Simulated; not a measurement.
# Li16S7O at 2 levels of theory: results, times and hardware

The system is a periodic cell of composition Li16S7O. A run at the r²SCAN level (96 atoms, 1×1×1 shifted k mesh) needed 25 s, on one NVIDIA H100 GPU and 2 threads of an AMD EPYC 7R13 (Zen 3).

Cell: 96 atoms, edges of 11.127 Å, angles of 90°, 14.35 Å³ per atom. Single point with forces, populations and analysis of states, computed with an electronic-structure code. Settings: plane waves to 500 eV with PAW; a 1×1×1 shifted k mesh; no spin polarisation; symmetry off. r²SCAN took 25 s on one NVIDIA H100 GPU and 2 threads of an AMD EPYC 7R13 (Zen 3). Result: gap 4.23 eV, largest force 0.036 eV/Å.

Starting cell: 96 atoms, space group P1, edges of 11.055 Å, angles of 90°, 14.08 Å³ per atom. Relaxation of the atoms and part of the cell, computed with an electronic-structure code. Further output: populations. Settings: plane waves to 420 eV with PAW; a 1×1×1 shifted k mesh; no spin polarisation; symmetry off. PBEsol took 73 s on one NVIDIA H100 GPU and 2 threads of an AMD EPYC 7R13 (Zen 3). Result: relaxed volume 14.35 Å³/atom, gap 3.60 eV.

The r²SCAN run was launched with `dft run in.yaml --threads 2 --pin off --max-ram 30400MiB --runs-dir r --events-out ev --progress --plain --backend cuda --devices 0, --max-vram 18GiB`.

Each time is the wall time of a single run on a shared host, where other jobs can slow it. Other jobs may have used the GPU too. The times of the program are those of a development build of December 2026. Gaps are read on the k mesh, which can miss the band edges. The results hold for the settings shown, and need not be converged.
